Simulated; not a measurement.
How long does CCSD(T) take for C2HClF2Si?

C2HClF2Si (SMILES C#C[Si](F)(F)Cl) has 7 atoms, and is taken here as neutral and with spin multiplicity 1. A run at the CCSD(T)/def2-TZVPP level (222 basis functions) took 84 s, on 4 threads of an Arm Neoverse V2. Every run below took under five minutes.

Neighbour distances include: Si–Cl 2.01 Å, Si–F 1.57 Å, Si–C 1.80 Å, C–C 1.20 Å. Single points, run with an electronic-structure code. Each one ran with 4 threads of an Arm Neoverse V2.

Method     Basis                       Energy (hartree)  Correlation energy (hartree)  HOMO–LUMO gap (eV)  Dipole (D)  Wall time  Notes
LDA        def2-TZVPP (222 functions)  −1021.86018       –                             5.93                –           0.96 s
revPBE-D4  def2-TZVPP (222 functions)  −1026.24968       –                             6.04                –           1.6 s
B97M-V     def2-TZVPP (222 functions)  −1026.21617       –                             6.56                –           6.0 s
r²SCAN-D4  def2-TZVPP (222 functions)  −1026.29618       –                             6.51                2.27        3.5 s      also forces
HSE06-D4   def2-TZVPP (222 functions)  −1025.89303       –                             7.45                –           2.4 s
LC-ωPBE    def2-TZVPP (222 functions)  −1026.08125       –                             13.39               –           2.0 s
PBE0-D4    def2-TZVPP (222 functions)  −1025.91952       –                             8.23                –           2.1 s
B2PLYP     def2-TZVPP (222 functions)  −1026.06524       –                             –                   –           3.8 s      14 frozen orbitals
MP2        def2-QZVPP (398 functions)  −1025.14658       −1.18520                      –                   –           12 s       14 frozen orbitals
RPA@PBE    def2-TZVPP (222 functions)  −1025.53413       −1.67756                      –                   –           3.2 s      14 frozen orbitals
CCSD(T)    def2-TZVPP (222 functions)  −1025.08180       −1.15539                      –                   –           84 s       14 frozen orbitals

With matching settings and hardware, B2PLYP/def2-TZVPP took about 2.4 times as long as revPBE-D4/def2-TZVPP, RPA@PBE/def2-TZVPP about 2.1 times and CCSD(T)/def2-TZVPP about 54 times. No ratio to revPBE-D4/def2-TZVPP is drawn for r²SCAN-D4/def2-TZVPP or MP2/def2-QZVPP, since the runs differ in settings.

The CCSD(T)/def2-TZVPP run was launched with:
    dft run in.yaml --threads 4 --pin off --events-out ev --progress --plain --max-ram 10444MiB

Times are wall-clock times, each measured once on a shared host, where other jobs can slow it. The program was a development build of December 2026, and later builds may differ in speed. Unless noted, its times include a search for a lower state from other starts. Results belong to these settings; their convergence is not shown here.
